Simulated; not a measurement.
How long does B3LYP take for InH2Cl3?

InH2Cl3 has 6 atoms, and is taken here as neutral and with spin multiplicity 1. A geometry optimisation at the B3LYP-D4/def2-SVP level (90 basis functions) finished in 21 s, on 2 threads of an Arm Neoverse V1. Every run below took under a minute.

Neighbour distances at the start: In–Cl 2.34 to 2.41 Å, H–H 0.72 Å. No bond of normal length joins InCl3 and H2, which come within 2.58 Å. Geometry optimisation, computed with an electronic-structure code. Settings: def2-SVP (90 functions); core potential. B3LYP-D4 took 21 s on 2 threads of an Arm Neoverse V1. Result: energy −1571.73602 hartree, dipole 0.90 D.

Neighbour distances at the start: In–Cl 2.34 to 2.41 Å, H–H 0.72 Å. No bond of normal length joins InCl3 and H2, which come within 2.58 Å. Geometry optimisation, run with an electronic-structure code. Settings: def2-SVP (90 functions); core potential. PBE-D4 took 7.7 s on 2 threads of an Intel Xeon Platinum 8488C (Sapphire Rapids). Result: energy −1571.04923 hartree, dipole 0.96 D.

The B3LYP-D4 run was launched with:
    dft run input.yaml --threads 2 --pin off --max-ram 3072MiB --backend cpu --events-out ev --progress --plain --runs-dir out

Times are wall-clock times, each measured once on a shared host, where other jobs can slow it. The times of the program are those of a development build of December 2026. Unless noted, its times include a search for a lower state from other starts. The results hold for the settings shown, and need not be converged.
